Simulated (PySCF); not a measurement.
How long does B3LYP take for C6H12O2Si?

C6H12O2Si (SMILES COC(=O)C1CCC[SiH2]1) has 21 atoms, and is taken here as neutral and with spin multiplicity 1. A run at the B3LYP/def2-SVP level (190 basis functions) took 17 s in PySCF, on 1 thread of an Arm Neoverse V2. Every run below took under a minute.

Neighbour distances include: Si–C 1.90 to 1.93 Å, C–O 1.20 to 1.42 Å, C–C 1.49 to 1.53 Å, Si–H 1.46 Å. NMR calculation, computed with PySCF 2.14.0 (with in-house routines). Settings: 6-31G* (154 functions); density fitting. B97-2 took 24 s on 1 thread of an Arm Neoverse V2. Result: mean C shielding 142.7 ppm, mean H shielding 29.81 ppm, HOMO–LUMO gap 7.77 eV.

The geometry is the same as above. Single point, computed with PySCF 2.14.0 (with in-house routines). Settings: def2-SVP (190 functions); density fitting. B3LYP took 17 s on 1 thread of an Arm Neoverse V2. Result: energy −675.46374 hartree, HOMO–LUMO gap 7.65 eV, dipole 1.30 D.

Each time is the wall time of a single run on a shared host, where other jobs can slow it. Results belong to these settings; their convergence is not shown here.
